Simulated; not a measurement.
# How long does PBEsol0 take for NaCrO2?

The system is a crystal of composition NaCrO2. A run at the PBEsol0 level (4 atoms, 5×5×5 k mesh) took 3.9 min, on 2 threads of an Intel Xeon 6975P-C (Granite Rapids). Every run below took under five minutes.

Cell: 4 atoms, space group R-3m, edges of 5.531 Å, angles of 31.4°, 10.18 Å³ per atom. Single points with forces and stress, run with an electronic-structure code. Settings: spin-polarised.
- LDA (all-electron LAPW; 10×10×10 mesh): 28 s on 4 threads of an Intel Xeon Platinum 8375C (Ice Lake); gap 0.87 eV, pressure −8.3 GPa, largest force 0.536 eV/Å, net moment 3.00 μB
- PBEsol (all-electron LAPW; 10×10×10 mesh): 27 s on 4 threads of an Intel Xeon Platinum 8375C (Ice Lake); gap 1.19 eV, pressure −1.9 GPa, largest force 0.334 eV/Å, net moment 3.00 μB
- r²SCAN (plane waves to 500 eV with PAW; 10×10×10 mesh; also bands on a path and band characters): 27 s on 2 threads of an Arm Neoverse V2; gap 2.47 eV, pressure −0.2 GPa, largest force 0.095 eV/Å, net moment 3.00 μB
- PBEsol0 (plane waves to 420 eV with PAW; 5×5×5 mesh; also bands on a path): 3.9 min on 2 threads of an Intel Xeon 6975P-C (Granite Rapids); gap 5.20 eV, pressure −5.5 GPa, largest force 0.495 eV/Å, net moment 3.00 μB

No ratio to LDA is drawn for r²SCAN or PBEsol0, since the runs differ in hardware and settings.

The starting cell is the same as above. Relaxations of cell and atoms, run with an electronic-structure code. Settings: spin-polarised.
- PBE (plane waves to 420 eV with PAW; 10×10×10 mesh): 15 s on 2 threads of an AMD EPYC 9R45 (Zen 5); relaxed volume 10.52 Å³/atom, gap 1.43 eV, net moment 3.00 μB
- r²SCAN (plane waves to 500 eV with PAW; 9×9×9 mesh; also populations and fields on a grid): 1.7 min on 1 thread of an Arm Neoverse V1; relaxed volume 10.19 Å³/atom, gap 2.52 eV, net moment 3.00 μB

No cost ratio is given, since the runs differ in hardware and settings.

The PBEsol0 run was launched with `dft run input.yaml --threads 2 --pin off --max-ram 5632MiB --backend cpu --events-out ev --progress --plain --runs-dir out`.

Each time is the wall time of a single run on a host shared with other jobs, which makes it rough. The program was a development build of December 2026, and later builds may differ in speed. With spin, its times can include a search for a lower state. Gaps are read on the k mesh, which can miss the band edges. Some runs may not have reached the lowest state. The results hold for the settings shown, and need not be converged.
